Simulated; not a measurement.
# The cost of calculations on Li12F12

Li12F12 has 24 atoms, and is taken here with a charge of −1 and with spin multiplicity 2. A run at the PBE0-D4/def2-SVP level (276 basis functions) finished in 59 s, on 4 threads of an Arm Neoverse V2, building on an earlier run.

Neighbour distances: Li–F 1.75 to 1.81 Å, Li–Li 2.45 to 3.05 Å. Single points, run with an electronic-structure code. Settings: def2-SVP (276 functions); unrestricted; no search from other starts; started from an earlier run. Hardware for each run: 4 threads of an Arm Neoverse V2.

| Method | Energy (hartree) | Wall time |
| --- | --- | --- |
| PBE-D4 | −1287.73781 | 29 s |
| PBE0-D4 | −1287.78383 | 59 s |

No cost ratio is given, because of a start from an earlier run. The highest filled level lies above zero in at least one run, where the extra charge is then held only by the finite basis.

The PBE0-D4 run was launched with `dft run in.yaml --threads 4 --pin off --events-out ev --progress --plain --max-ram 6963MiB`.

Times are wall-clock times, each measured once on a host shared with other jobs, which makes it rough. The program was a development build of December 2026, and later builds may differ in speed. The results hold for the settings shown, and need not be converged.
